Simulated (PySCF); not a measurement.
# The cost of calculations on C6H13AlO

C6H13AlO (SMILES CC[O][AlH][CH]1CCC1) has 21 atoms, and is taken here as neutral and with spin multiplicity 1. An NMR calculation at the PBE0/pcSseg-1 level (208 basis functions) took 38 s in PySCF, on 1 thread of an Intel Xeon Platinum 8488C (Sapphire Rapids). Every run below took under a minute.

Neighbour distances include: Al–O 1.71 Å, Al–C 1.95 Å, C–O 1.39 Å, C–C 1.52 to 1.56 Å. NMR calculation, run with PySCF 2.14.0 (with in-house routines). Settings: pcSseg-1 (208 functions); density fitting; continuum solvent, water. PBE0 took 38 s on 1 thread of an Intel Xeon Platinum 8488C (Sapphire Rapids). Result: mean C shielding 154.6 ppm, mean H shielding 28.95 ppm, HOMO–LUMO gap 6.88 eV.

Another geometry was used too. Neighbour distances include: Al–O 1.71 Å, Al–C 1.95 Å, C–O 1.40 Å, C–C 1.52 to 1.56 Å. Single point, computed with PySCF 2.14.0 (with in-house routines). Settings: ma-def2-SVP (213 functions); density fitting; continuum solvent, dichloromethane. ωB97X-D3(BJ) took 12 s on 1 thread of an Intel Xeon 6975P-C (Granite Rapids). Result: energy −554.02011 hartree, HOMO–LUMO gap 10.54 eV, dipole 0.24 D.

Times are wall-clock times, each measured once on a host shared with other jobs, which makes it rough. Results belong to these settings; their convergence is not shown here.
